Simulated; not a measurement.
What PBE and CCSD(T) cost for SiH4O2

SiH4O2 has 7 atoms, and is taken here as neutral and with spin multiplicity 1. A run at the CCSD(T)/def2-TZVPP level (160 basis functions) finished in 22 s, on 2 threads of an Arm Neoverse V1. Every run below took under a minute.

Neighbour distances: Si–O 1.53 to 1.96 Å, Si–H 1.49 Å, O–H 0.97 to 0.98 Å. Single points, computed with an electronic-structure code. Each one ran with 2 threads of an Arm Neoverse V1.

Method     Basis                       Energy (hartree)  Correlation energy (hartree)  HOMO–LUMO gap (eV)  Wall time  Notes
BLYP-D4    def2-TZVPP (160 functions)  −442.42308        –                             –                   1.4 s
PBE-D4     def2-TZVPP (160 functions)  −442.13182        –                             –                   1.4 s
B97M-V     def2-TZVPP (160 functions)  −442.31739        –                             –                   6.0 s
r²SCAN-D4  def2-TZVPP (160 functions)  −442.34037        –                             –                   2.8 s
HF         STO-3G (23 functions)       −435.48444        –                             –                   0.10 s
B3LYP-D4   def2-TZVPP (160 functions)  −442.47222        –                             –                   1.9 s
PBE0-D4    def2-TZVPP (160 functions)  −442.15557        –                             6.68                1.7 s
ωB97M-V    def2-TZVPP (160 functions)  −442.36914        –                             –                   5.5 s
B2PLYP     def2-TZVPP (160 functions)  −442.22528        –                             –                   3.0 s      7 frozen orbitals
MP2        def2-QZVPP (304 functions)  −441.76846        −0.67424                      –                   9.0 s      7 frozen orbitals
RPA@PBE    def2-TZVPP (160 functions)  −442.02593        −0.99415                      –                   3.0 s      7 frozen orbitals
CCSD(T)    def2-TZVPP (160 functions)  −441.74006        −0.66304                      –                   22 s       7 frozen orbitals

At the same numerical settings on the same kind of machine, B2PLYP/def2-TZVPP took about 2.2 times as long as PBE-D4/def2-TZVPP, RPA@PBE/def2-TZVPP about 2.2 times and CCSD(T)/def2-TZVPP about 16 times. No ratio to PBE-D4/def2-TZVPP is drawn for MP2/def2-QZVPP, since the runs differ in settings.

The CCSD(T)/def2-TZVPP run was launched with:
    dft run in.yaml --threads 2 --pin off --events-out ev --progress --plain --max-ram 4352MiB

Times are wall-clock times, each measured once on a host shared with other jobs, which makes it rough. The times of the program are those of a development build of December 2026. Unless noted, its times include a search for a lower state from other starts. The results hold for the settings shown, and need not be converged.
